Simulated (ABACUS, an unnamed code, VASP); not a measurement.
The cost of calculations on Na

The system is a crystal of composition Na. A relaxation of cell and atoms at the HSE06-D3(BJ) level (1 atom, 6×6×6 k mesh) needed 48 s in the unnamed code, on 1 thread of an Arm Neoverse V1.

Starting cell: 1 atom, space group Im-3m, edges of 3.708 Å, angles of 109.5°, 39.26 Å³ per atom. Relaxations of cell and atoms, computed with the unnamed code. Settings: no spin polarisation.

Method        Basis        k mesh    Relaxed volume (Å³/atom)  Gap (eV)  Wall time  Hardware
PBE           PAW, 420 eV  14×14×14  36.78                     none      8.8 s      1 thread, Arm Neoverse V1
r²SCAN        PAW, 500 eV  9×9×9     37.54                     none      8.6 s      2 threads, Arm Neoverse N1
HSE06-D3(BJ)  PAW, 420 eV  6×6×6     34.04                     none      48 s       1 thread, Arm Neoverse V1

No ratio to PBE is drawn for r²SCAN or HSE06-D3(BJ), since the runs differ in hardware or settings.

The cell is the same as at the start above. Single points, run with VASP 6.6.1. Settings: no spin polarisation.

Method   Basis                k mesh  Gap (eV)  Pressure (GPa)  Hardware                                         Notes
revPBE   PAW (Na_pv), 520 eV  5×5×5   none      0.1             1 MPI rank, Intel Xeon 6975P-C (Granite Rapids)
r²SCAN   PAW (Na_pv), 520 eV  5×5×5   none      −0.3            1 MPI rank, Intel Xeon 6975P-C (Granite Rapids)
PBE0-D4  PAW (Na_pv), 400 eV  6×6×6   none      −0.4            1 MPI rank, AMD EPYC 7R13 (Zen 3)                also fields on a grid

The cell is the same as above. Single points with stress, run with ABACUS 3.10.1. Settings: no spin polarisation.

Method  Basis                                         k mesh  Gap (eV)  Pressure (GPa)  Hardware
revPBE  PseudoDojo NC SR 0.4.1 PBE standard, 1211 eV  7×7×7   none      0.0             4 MPI ranks, Intel Xeon Platinum 8259CL (Cascade Lake)
TPSS    SG15 ONCV 1.2 PBE, 1401 eV                    6×6×6   none      −0.4            4 MPI ranks, AMD EPYC 7R43 (Zen 3)

The HSE06-D3(BJ) run was launched with:
    dft run input.yaml --threads 1 --pin off --max-ram 2560MiB --backend cpu --events-out ev --progress --plain --runs-dir out

Times are wall-clock times, each measured once on a host shared with other jobs, which makes it rough. The times of the unnamed code are those of a development build of December 2026. Results belong to these settings; their convergence is not shown here.
